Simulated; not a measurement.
# What HF and r²SCAN cost for LiCuSi2H4

LiCuSi2H4 has 8 atoms, and is taken here as neutral and with spin multiplicity 1. A run at the r²SCAN-D4/def2-SVP level (96 basis functions) needed 2.5 s, on 2 threads of an Arm Neoverse V2.

Neighbour distances include: Cu–Si 2.93 Å, Li–Cu 2.65 Å, Si–Si 2.27 Å, Li–Si 2.54 Å. Single points, computed with an electronic-structure code. Each run used 2 threads of an Arm Neoverse V2.
- r²SCAN-D4 (def2-SVP, 96 functions; no search from other starts): 2.5 s; energy −2228.83160 hartree
- HF (STO-3G, 45 functions): 1.2 s; energy −2201.06857 hartree

No cost ratio is given, since the runs differ in settings.

The r²SCAN-D4/def2-SVP run was launched with `dft run input.yaml --threads 2 --pin off --max-ram 4350MiB --events-out events.jsonl --progress --plain --runs-dir runs`.

Each time is the wall time of a single run on a shared host, where other jobs can slow it. The program was a development build of December 2026, and later builds may differ in speed. Unless noted, its times include a search for a lower state from other starts. The results hold for the settings shown, and need not be converged.
